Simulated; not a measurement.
# What PBE and r²SCAN cost for NaYB4H16

The system is a periodic cell of composition NaYB4H16. A run at the r²SCAN level (44 atoms, 4×4×3 k mesh) took 2.4 min, on 1 thread of an Arm Neoverse V1. Every run below took under five minutes.

Cell: 44 atoms, space group Cmcm, edges of 7.551, 7.551 and 9.263 Å, angles of 90°, 90° and 109.9°, 11.28 Å³ per atom. Single points with forces, stress, populations and field gradients, run with an electronic-structure code. Settings: a 4×4×3 k mesh; no spin polarisation. Each run used 1 thread of an Arm Neoverse V1.
- PBE (plane waves to 420 eV with PAW): 70 s; gap 5.70 eV, pressure −0.2 GPa, largest force 0.231 eV/Å
- r²SCAN (plane waves to 500 eV with PAW): 2.4 min; gap 6.24 eV, pressure −1.1 GPa, largest force 0.180 eV/Å

No ratio is drawn from the two times, since the runs differ in settings.

The r²SCAN run was launched with `dft run input.yaml --threads 1 --pin off --max-ram 2560MiB --backend cpu --events-out ev --progress --plain --runs-dir out`.

Each time is the wall time of a single run on a host shared with other jobs, which makes it rough. The program was a development build of December 2026, and later builds may differ in speed. Gaps are read on the k mesh, which can miss the band edges. Results belong to these settings; their convergence is not shown here.
